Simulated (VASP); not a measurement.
# Timings for CmSe2: PBE, HSE06 and more

The system is a crystal of composition CmSe2. A run at the HSE06 level (6 atoms, 3×3×1 k mesh) took 23 min in VASP, with 1 MPI rank on an Intel Xeon Platinum 8259CL (Cascade Lake).

Cell: 6 atoms, space group P4/nmm, edges of 4.122, 4.122 and 8.479 Å, angles of 90°, 24.01 Å³ per atom. Single points with forces and stress, computed with VASP 6.6.1. Settings: an 8×8×4 k mesh.
- PBE (plane waves to 500 eV with PAW (Cm, Se); no spin polarisation): 6.6 min with 1 MPI rank on an AMD EPYC (Zen 5); no gap, pressure −7.1 GPa, largest force 0.274 eV/Å
- r²SCAN (plane waves to 800 eV with PAW (Cm, Se); spin-polarised; also populations): 73 min with 1 MPI rank on an Intel Xeon; no gap, pressure −0.5 GPa, largest force 0.052 eV/Å, net moment 13.88 μB

No ratio is drawn from the two times, since the runs differ in hardware and settings. The time of r²SCAN includes a first step with PBE, which took 33 min.

Another cell: 6 atoms, space group P4/nmm, edges of 4.148, 4.148 and 8.475 Å, angles of 90°, 24.30 Å³ per atom. Single point with forces, stress, populations and fields on a grid, computed with VASP 6.6.1. Settings: plane waves to 400 eV with PAW (Cm, Se); a 3×3×1 k mesh; spin-polarised. HSE06 took 23 min with 1 MPI rank on an Intel Xeon Platinum 8259CL (Cascade Lake). Result: no gap, pressure −2.2 GPa, largest force 0.097 eV/Å, net moment 13.79 μB.

The time of HSE06 includes a first step with PBE, which took 2.0 min.

Each step of the HSE06 run was launched with `mpirun -np 1 vasp_std > vasp.out`.

Times are wall-clock times, each measured once on a shared host, where other jobs can slow it. The 3×3×1 mesh is coarse, and a denser one would cost more. Some runs may not have reached the lowest state. The results hold for the settings shown, and need not be converged.
